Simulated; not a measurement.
# How long does HSE06 take for In32P31F?

The system is a supercell of composition In32P31F with a charge of +1 per cell. A run at the HSE06 level (64 atoms, 1×1×1 shifted k mesh) finished in 2.1 min, on one NVIDIA H100 GPU and 4 threads of an AMD EPYC 7R13 (Zen 3). Every run below took under five minutes.

Cell: 64 atoms, edges of 11.756 Å, angles of 90°, 25.39 Å³ per atom. Single points with forces, populations and analysis of states, run with an electronic-structure code. Settings: a 1×1×1 shifted k mesh; spin-polarised; symmetry off.

| Method | Basis | Gap (eV) | Largest force (eV/Å) | Net moment (μB) | Wall time | Hardware |
| --- | --- | --- | --- | --- | --- | --- |
| PBE | PAW, 420 eV | 0.25 | 0.114 | 1.00 | 10 s | 1 × NVIDIA H100 + 2 threads, AMD EPYC 7R13 (Zen 3) |
| r²SCAN | PAW, 500 eV | 0.42 | 0.160 | 1.00 | 18 s | 1 × NVIDIA H100 + 4 threads, AMD EPYC 7R13 (Zen 3) |
| HSE06 | PAW, 420 eV | 0.68 | 0.171 | 1.00 | 2.1 min | 1 × NVIDIA H100 + 4 threads, AMD EPYC 7R13 (Zen 3) |

No ratio to PBE is drawn for r²SCAN or HSE06, since the runs differ in hardware or settings. The gap is 0.43 eV wider with HSE06 than with PBE. At one k point in this cell, the results of HSE06 may be off.

The HSE06 run was launched with `dft run in.yaml --threads 4 --pin off --max-ram 61750MiB --runs-dir r --events-out ev --progress --plain --backend cuda --devices 0, --max-vram 37GiB`.

Times are wall-clock times, each measured once on a shared host, where other jobs can slow it. Other jobs may have used the GPU too. The times of the program are those of a development build of December 2026. With spin, its times can include a search for a lower state. Gaps lie between the cell's highest filled and lowest empty level on the k mesh. Results belong to these settings; their convergence is not shown here.
